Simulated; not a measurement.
# Ga16As7P9: results and run times by method

The system is a periodic cell of composition Ga16As7P9. A run at the HSE06 level (96 atoms, 1×1×1 k mesh) needed 93 s, on one NVIDIA GB300 GPU and 8 threads of an Arm Neoverse V2. Every run below took under five minutes.

Cell: 96 atoms, space group P1, edges of 11.686, 13.514 and 12.863 Å, angles of 90°, 21.16 Å³ per atom. Single point with forces, populations and analysis of states, run with an electronic-structure code. Settings: plane waves to 420 eV with PAW; a 1×1×1 k mesh; no spin polarisation. HSE06 took 93 s on one NVIDIA GB300 GPU and 8 threads of an Arm Neoverse V2. Result: gap 1.85 eV, largest force 0.090 eV/Å.

Starting cell: 96 atoms, space group P1, edges of 11.706, 13.516 and 12.856 Å, angles of 90°, 21.19 Å³ per atom. Relaxation of the atoms and part of the cell, run with an electronic-structure code. Further output: populations. Settings: plane waves to 420 eV with PAW; a 1×1×1 shifted k mesh; no spin polarisation; symmetry off. PBEsol took 21 s on one NVIDIA GB300 GPU and 8 threads of an Arm Neoverse V2. Result: relaxed volume 21.16 Å³/atom, gap 1.44 eV.

The HSE06 run was launched with `dft run in.yaml --threads 8 --pin off --max-ram 118750MiB --runs-dir r --events-out ev --progress --plain --backend cuda --devices 0,`.

Each time is the wall time of a single run on a shared host, where other jobs can slow it. Other jobs may have used the GPU too. The times of the program are those of a development build of December 2026. Gaps are read on the k mesh, which can miss the band edges. Results belong to these settings; their convergence is not shown here.
